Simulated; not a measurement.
# How long does CCSD(T) take for CH3ClSn?

CH3ClSn (SMILES [CH3][Sn][Cl]) has 6 atoms, and is taken here as neutral and with spin multiplicity 3, which need not be its ground state. A run at the CCSD(T)/def2-TZVPP level (165 basis functions) took 4.2 min, on 2 threads of an Intel Xeon at 2.5 GHz (Skylake/Cascade Lake). Every run below took under five minutes.

Neighbour distances: Sn–Cl 2.39 Å, Sn–C 2.24 Å, C–H 1.10 Å. Single points, computed with an electronic-structure code. Settings: unrestricted; core potential. Hardware for each run: 2 threads of an Intel Xeon at 2.5 GHz (Skylake/Cascade Lake).

| Method | Basis | Energy (hartree) | Correlation energy (hartree) | Dipole (D) | Wall time | Notes |
| --- | --- | --- | --- | --- | --- | --- |
| PBE0 | def2-TZVPD (166 functions) | −714.22870 | – | 3.45 | 11 s | also forces |
| CCSD(T) | def2-TZVPP (165 functions) | −713.19855 | −0.69980 | – | 4.2 min | 10 frozen orbitals |

No cost ratio is given, since the runs differ in settings.

The CCSD(T)/def2-TZVPP run was launched with `dft run input.yaml --threads 2 --pin off --max-ram 4350MiB --events-out events.jsonl --progress --plain --runs-dir runs`.

Each time is the wall time of a single run on a host shared with other jobs, which makes it rough. The program was a development build of December 2026, and later builds may differ in speed. Unless noted, its times include a search for a lower state from other starts. Results belong to these settings; their convergence is not shown here.
